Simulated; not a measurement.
# ZnH2OBrCl: results and run times by method

ZnH2OBrCl has 6 atoms, and is taken here as neutral and with spin multiplicity 1. A geometry optimisation at the B3LYP-D4/def2-SVP level (105 basis functions) finished in 81 s, on 2 threads of an Arm Neoverse N1.

Neighbour distances at the start: Zn–Br 2.38 Å, Zn–O 1.78 Å, Cl–H 1.34 Å, O–H 0.97 Å. No bond of normal length joins ZnHOBr and HCl, which come within 2.75 Å. Geometry optimisation, run with an electronic-structure code. Settings: def2-SVP (105 functions). B3LYP-D4 took 81 s on 2 threads of an Arm Neoverse N1. Result: energy −4889.57797 hartree, dipole 0.40 D.

Neighbour distances at the start: Zn–Br 2.38 Å, Zn–O 1.77 Å, Cl–H 1.33 Å, O–H 0.97 Å. No bond of normal length joins ZnHOBr and HCl, which come within 2.75 Å. Geometry optimisation, run with an electronic-structure code. Settings: def2-SVP (105 functions). PBE0-D4 took 34 s on 2 threads of an Arm Neoverse V2. Result: energy −4888.71012 hartree, dipole 0.48 D.

The B3LYP-D4 run was launched with `dft run input.yaml --threads 2 --pin off --max-ram 3072MiB --backend cpu --events-out ev --progress --plain --runs-dir out`.

Times are wall-clock times, each measured once on a shared host, where other jobs can slow it. The program was a development build of December 2026, and later builds may differ in speed. Unless noted, its times include a search for a lower state from other starts. The results hold for the settings shown, and need not be converged.
